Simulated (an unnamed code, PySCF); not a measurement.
# Timings for BSiH4: PBE, CCSDT(Q) and more

BSiH4 has 6 atoms, and is taken here with a charge of +1 and with spin multiplicity 1. A run at the CCSDT(Q)/cc-pVDZ level (52 basis functions) took 11 s in the unnamed code, on 1 thread of an AMD EPYC 7R43 (Zen 3). Every run below took under five minutes.

Neighbour distances: B–Si 1.92 Å, Si–H 1.48 Å, B–H 1.19 Å. Single points, computed with the unnamed code. Each one ran with 1 thread of an AMD EPYC 7R43 (Zen 3).

| Method | Basis | Energy (hartree) | Correlation energy (hartree) | HOMO–LUMO gap (eV) | Wall time | Notes |
| --- | --- | --- | --- | --- | --- | --- |
| BLYP | cc-pVDZ (52 functions) | −316.31992 | – | – | 0.57 s |  |
| PBE | cc-pVDZ (52 functions) | −316.13547 | – | 2.45 | 0.60 s |  |
| r²SCAN | cc-pVDZ (52 functions) | −316.28959 | – | – | 1.4 s | also forces |
| HF | cc-pVDZ (52 functions) | −315.59163 | – | 11.56 | 0.27 s |  |
| B3LYP | cc-pVDZ (52 functions) | −316.37434 | – | – | 0.69 s |  |
| r²SCANh | cc-pVDZ (52 functions) | −316.28934 | – | – | 1.2 s |  |
| ωB97M-V | cc-pVDZ (52 functions) | −316.29657 | – | 9.14 | 2.8 s | also forces |
| B2PLYP | cc-pVDZ (52 functions) | −316.18394 | – | – | 0.99 s | 6 frozen orbitals |
| MP2 | 6-31G (30 functions) | −315.61477 | −0.08876 | – | 0.24 s | 6 frozen orbitals; unrestricted |
| RPA@PBE | cc-pVDZ (52 functions) | −315.91189 | −0.33522 | – | 0.96 s | 6 frozen orbitals |
| MRCISD+Q(8,8) | cc-pVDZ (52 functions) | −315.79074 | – | – | 18 s | frozen core |
| CCSD(T) | cc-pVDZ (52 functions) | −315.79011 | −0.19848 | – | 1.5 s | 6 frozen orbitals; also forces |
| BCCD(T) | cc-pVDZ (52 functions) | −315.79012 | −0.19849 | – | 0.81 s | 6 frozen orbitals |
| CCSDT | cc-pVDZ (52 functions) | −315.79097 | −0.19934 | – | 70 s | 6 frozen orbitals; also forces |
| CCSDT(Q) | cc-pVDZ (52 functions) | −315.79110 | −0.19947 | – | 11 s | 6 frozen orbitals |

With matching settings and hardware, ωB97M-V/cc-pVDZ took about 2.0 times as long as r²SCAN/cc-pVDZ, and CCSD(T)/cc-pVDZ about 1.1 times. No ratio to r²SCAN/cc-pVDZ is drawn for the other higher levels, since the runs differ in settings. CCSDT(Q)/cc-pVDZ lies 0.99 millihartree below CCSD(T)/cc-pVDZ.

Another geometry was used too. Neighbour distances: B–Si 1.93 Å, Si–H 1.49 Å, B–H 1.21 Å. Single points, run with PySCF 2.14.0 (with in-house routines). Settings: ma-def2-TZVP (100 functions). Hardware for each run: 1 thread of an Arm Neoverse V2.

| Method | Energy (hartree) | Correlation energy (hartree) | HOMO–LUMO gap (eV) | Notes |
| --- | --- | --- | --- | --- |
| HF | −315.60924 | – | 11.57 | density fitting |
| ωB97X-D3(BJ) | −316.41749 | – | 9.60 | density fitting |
| MP2 | −315.78979 | −0.18055 | – | 6 frozen orbitals |
| CCSD(T) | −315.83572 | −0.22649 | – | 6 frozen orbitals |

No ratio to HF is drawn for ωB97X-D3(BJ), MP2 or CCSD(T), because of different settings or a very short run. MP2 gives 80 % of the correlation energy of CCSD(T).

The CCSDT(Q)/cc-pVDZ run was launched with `dft run in.yaml --threads 1 --pin off --events-out ev --progress --plain --max-ram 2393MiB`.

Times are wall-clock times, each measured once on a shared host, where other jobs can slow it. The unnamed code was a development build of December 2026, and later builds may differ in speed. Unless noted, its times include a search for a lower state from other starts. The results hold for the settings shown, and need not be converged.
